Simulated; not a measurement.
# How long does CCSD(T) take for Hf2H10O9?

Hf2H10O9 has 21 atoms, and is taken here as neutral and with spin multiplicity 1. A run at the CCSD(T)/def2-SVP level (240 basis functions) needed 14 s, on one NVIDIA H100 GPU and 2 threads of an AMD EPYC 7R13 (Zen 3), building on an earlier run. Every run below took under a minute.

Neighbour distances: Hf–Hf 3.25 Å, Hf–O 1.94 to 2.42 Å, Hf–H 2.48 Å, O–H 0.96 to 1.00 Å. Single points, run with an electronic-structure code. Settings: no search from other starts; core potential; started from an earlier run. Each run used one NVIDIA H100 GPU and 2 threads of an AMD EPYC 7R13 (Zen 3).

| Method | Basis | Energy (hartree) | Correlation energy (hartree) | HOMO–LUMO gap (eV) | Dipole (D) | Wall time | Notes |
| --- | --- | --- | --- | --- | --- | --- | --- |
| PBE-D4 | def2-SVP (240 functions) | −778.49236 | – | 5.14 | – | 7.0 s |  |
| r²SCAN-D4 | def2-TZVP (419 functions) | −779.73409 | – | 5.99 | 3.15 | 8.5 s | density fitting; also forces |
| HF | def2-TZVP (419 functions) | −775.46061 | – | 14.14 | – | 6.5 s | density fitting |
| PBE0-D4 | def2-SVP (240 functions) | −778.41436 | – | 7.61 | – | 7.0 s |  |
| PBE-QIDH | def2-TZVP (419 functions) | −778.97671 | – | – | – | 7.5 s | 9 frozen orbitals; density fitting |
| MP2 | def2-TZVP (419 functions) | −778.25790 | −2.79713 | – | – | 7.0 s | 9 frozen orbitals |
| RPA@PBE | def2-TZVP (419 functions) | −779.44128 | −4.15941 | – | – | 10 s | 9 frozen orbitals |
| CCSD(T) | def2-SVP (240 functions) | −776.89330 | −2.28687 | – | – | 14 s | 9 frozen orbitals |

No ratio to PBE-D4/def2-SVP is drawn for the higher levels, because of different settings or a start from an earlier run.

The CCSD(T)/def2-SVP run was launched with `dft run in.yaml --threads 2 --pin off --events-out ev --progress --plain --max-ram 32768MiB --backend cuda --devices 0, --max-vram 18GiB`.

Times are wall-clock times, each measured once on a shared host, where other jobs can slow it. Other jobs may have used the GPU too. The times of the program are those of a development build of December 2026. The results hold for the settings shown, and need not be converged.
